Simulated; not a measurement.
C2H6CdClN at 2 levels of theory: results, times and hardware

C2H6CdClN has 11 atoms, and is taken here with a charge of −1 and with spin multiplicity 2. A run at the PBE-QIDH/x2c-TZVPPall level (298 basis functions) needed 66 s, on 4 threads of an Arm Neoverse V2.

Neighbour distances: Cd–Cl 2.27 Å, Cd–N 2.01 Å, C–N 1.44 Å, C–H 1.09 to 1.10 Å. Single points with forces, computed with an electronic-structure code. Settings: unrestricted. Each one ran with 4 threads of an Arm Neoverse V2.

Method    Basis                         Energy (hartree)  Wall time  Notes
ωB97X     def2-mTZVPP (152 functions)   −762.59076        74 s       core potential
PBE-QIDH  x2c-TZVPPall (298 functions)  −6189.17737       66 s       22 frozen orbitals; no search from other starts

No ratio is drawn from the two times, since the runs differ in settings.

The PBE-QIDH/x2c-TZVPPall run was launched with:
    dft run in.yaml --threads 4 --pin off --events-out ev --progress --plain --max-ram 11315MiB

Times are wall-clock times, each measured once on a shared host, where other jobs can slow it. The times of the program are those of a development build of December 2026. Unless noted, its times include a search for a lower state from other starts. Results belong to these settings; their convergence is not shown here.
